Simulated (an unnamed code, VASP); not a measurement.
# Cs2CaH4: results and run times by method

The system is a crystal of composition Cs2CaH4. A relaxation of cell and atoms at the r²SCAN+rVV10 level (7 atoms, 4×6×4 k mesh) took 6.1 min in the unnamed code, on 2 threads of an AMD EPYC 7R13 (Zen 3).

Starting cell: 7 atoms, space group P2/m, edges of 7.201, 3.735 and 6.936 Å, angles of 90°, 117.1° and 90°, 23.73 Å³ per atom. Relaxation of cell and atoms, computed with the unnamed code. Settings: plane waves to 500 eV with PAW; a 4×6×4 k mesh; no spin polarisation. r²SCAN+rVV10 took 6.1 min on 2 threads of an AMD EPYC 7R13 (Zen 3). Result: relaxed volume 22.77 Å³/atom, gap 2.85 eV.

The cell is the same as at the start above. Single point with forces, stress and fields on a grid, computed with VASP 6.6.1. Settings: plane waves to 500 eV with PAW (Ca_sv, Cs_sv, H); a 4×6×4 k mesh; no spin polarisation; PBEsol with 1 MPI rank on an AMD EPYC (Zen 5). Result: gap 2.62 eV, pressure 0.0 GPa, largest force 0.013 eV/Å.

The r²SCAN+rVV10 run was launched with `dft run input.yaml --threads 2 --pin off --max-ram 29491MiB --backend cpu --events-out ev --progress --plain --runs-dir out`.

Each time is the wall time of a single run on a host shared with other jobs, which makes it rough. The unnamed code was a development build of December 2026, and later builds may differ in speed. Gaps are read on the k mesh, which can miss the band edges. Results belong to these settings; their convergence is not shown here.
